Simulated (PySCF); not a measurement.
Timings for C7H6BFO2: LDA and ωB97X

C7H6BFO2 (SMILES OB1OCc2cccc(F)c21) has 17 atoms, and is taken here as neutral and with spin multiplicity 1. A run at the ωB97X-D3(BJ)/ma-def2-SVP level (228 basis functions) needed 23 s in PySCF, on 1 thread of an Arm Neoverse V1. Every run below took under a minute.

Neighbour distances include: C–F 1.34 Å, C–O 1.41 Å, B–O 1.35 to 1.37 Å, C–C 1.39 to 1.51 Å. Single points, computed with PySCF 2.14.0 (with in-house routines). Settings: ma-def2-SVP (228 functions); density fitting. Each one ran with 1 thread of an Arm Neoverse V1.

Method        Energy (hartree)  HOMO–LUMO gap (eV)  Dipole (D)  Wall time
LDA           −540.82591        4.35                3.26        36 s
ωB97X-D3(BJ)  −545.40812        10.49               3.49        23 s

On like hardware and at like settings, ωB97X-D3(BJ) took about 0.63 times as long as LDA. A ratio under one can come from fewer iterations or a quieter host.

Times are wall-clock times, each measured once on a host shared with other jobs, which makes it rough. The results hold for the settings shown, and need not be converged.
